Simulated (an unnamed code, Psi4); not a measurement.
# The cost of calculations on C5H6

C5H6 (SMILES C#CC1CC1) has 11 atoms, and is taken here as neutral and with spin multiplicity 3, which need not be its ground state. A run at the CCSD(T)/def2-SVP level (100 basis functions) needed 2.2 min in the unnamed code, on 1 thread of an Intel Xeon Platinum 8559C (Emerald Rapids). Every run below took under five minutes.

Neighbour distances: C–C 1.20 to 1.51 Å, C–H 1.06 to 1.08 Å. Single points, computed with the unnamed code. Settings: def2-SVP (100 functions); unrestricted. Hardware for each run: 1 thread of an Intel Xeon Platinum 8559C (Emerald Rapids).

| Method | Energy (hartree) | Correlation energy (hartree) | Wall time | Notes |
| --- | --- | --- | --- | --- |
| PBE | −193.43042 | – | 20 s |  |
| revPBE | −193.64329 | – | 18 s |  |
| r²SCAN | −193.57368 | – | 44 s |  |
| HF | −192.40885 | – | 18 s |  |
| B3LYP | −193.69339 | – | 20 s |  |
| HSE06 | −193.44596 | – | 23 s |  |
| ωB97M-V | −193.58520 | – | 2.8 min |  |
| PBE-QIDH | −193.36420 | – | 44 s | 5 frozen orbitals |
| MP2 | −193.02015 | −0.61129 | 20 s | 5 frozen orbitals |
| RPA@PBE | −193.40263 | −1.04190 | 40 s | 5 frozen orbitals |
| CCSD(T) | −193.10545 | −0.69660 | 2.2 min | 5 frozen orbitals |

No ratio to PBE is drawn for the higher levels, because of different settings or searches for a lower state. MP2 gives 88 % of the correlation energy of CCSD(T).

The geometry is the same as above. Single points, run with Psi4 1.11. Settings: def2-SVP (100 functions); unrestricted.

| Method | Energy (hartree) | Correlation energy (hartree) | Dipole (D) | Notes |
| --- | --- | --- | --- | --- |
| r²SCAN | −193.57369 | – | 0.70 | also forces |
| HF | −192.40854 | – | 0.40 | also forces |
| B3LYP | −193.69339 | – | 0.71 | also forces |
| MP2 | −193.02054 | −0.61200 | – | 5 frozen orbitals |

No ratio to r²SCAN is drawn for B3LYP or MP2, since the runs differ in hardware or settings.

The CCSD(T) run was launched with `dft run run.yaml --threads 1 --pin off --max-ram 3480MiB --events-out events.jsonl --progress --plain --runs-dir runs`.

Each time is the wall time of a single run on a host shared with other jobs, which makes it rough. The unnamed code was a development build of December 2026, and later builds may differ in speed. Unless noted, its times include a search for a lower state from other starts. Results belong to these settings; their convergence is not shown here.
